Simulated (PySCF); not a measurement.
C8H10O2 at 2 levels of theory: results, times and hardware

C8H10O2 (SMILES COC(=O)C1C=CCC=C1) has 20 atoms, and is taken here as neutral and with spin multiplicity 1. A run at the B3LYP/def2-SVP level (190 basis functions) took 17 s in PySCF, on 1 thread of an Arm Neoverse V1.

Neighbour distances: C–O 1.20 to 1.42 Å, C–C 1.32 to 1.52 Å, C–H 1.08 to 1.10 Å. Single point, run with PySCF 2.14.0 (with in-house routines). Settings: def2-SVP (190 functions); density fitting; continuum solvent, dichloromethane. B3LYP took 17 s on 1 thread of an Arm Neoverse V1. Result: energy −460.95674 hartree, HOMO–LUMO gap 6.47 eV, dipole 1.54 D.

The geometry is the same as above. NMR calculation, computed with PySCF 2.14.0 (with in-house routines). Settings: pcSseg-1 (220 functions); density fitting; continuum solvent, methanol. BLYP took 33 s on 1 thread of an Arm Neoverse V1. Result: mean C shielding 70.3 ppm, mean H shielding 27.03 ppm, HOMO–LUMO gap 4.66 eV.

Times are wall-clock times, each measured once on a shared host, where other jobs can slow it. Results belong to these settings; their convergence is not shown here.
